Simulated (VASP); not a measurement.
# What PBE and HSE06 cost for BaP

The system is a crystal of composition BaP. A run at the HSE06 level (4 atoms, 3×3×2 k mesh) finished in 9.8 min in VASP, with 1 MPI rank on an Intel Xeon Platinum 8375C (Ice Lake). Every run below took under ten minutes.

Cell: 4 atoms, space group P6_3mc, edges of 4.189, 4.189 and 6.802 Å, angles of 90°, 90° and 120°, 25.84 Å³ per atom. Single points with forces and stress, run with VASP 6.6.1. Settings: no spin polarisation.
- PBE (plane waves to 520 eV with PAW (Ba_sv, P); 5×5×3 mesh): 30 s with 1 MPI rank on an AMD EPYC 9R45 (Zen 5); no gap, pressure 36.6 GPa, largest force 0.124 eV/Å
- HSE06 (plane waves to 400 eV with PAW (Ba_sv, P); 3×3×2 mesh; also fields on a grid): 9.8 min with 1 MPI rank on an Intel Xeon Platinum 8375C (Ice Lake); no gap, pressure 38.7 GPa, largest force 0.734 eV/Å

No ratio is drawn from the two times, since the runs differ in hardware and settings. The time of HSE06 includes a first step with PBE, which took 23 s.

Each step of the HSE06 run was launched with `mpirun -np 1 vasp_std > vasp.out`.

Times are wall-clock times, each measured once on a shared host, where other jobs can slow it. The 3×3×2 mesh is coarse, and a denser one would cost more. The results hold for the settings shown, and need not be converged.
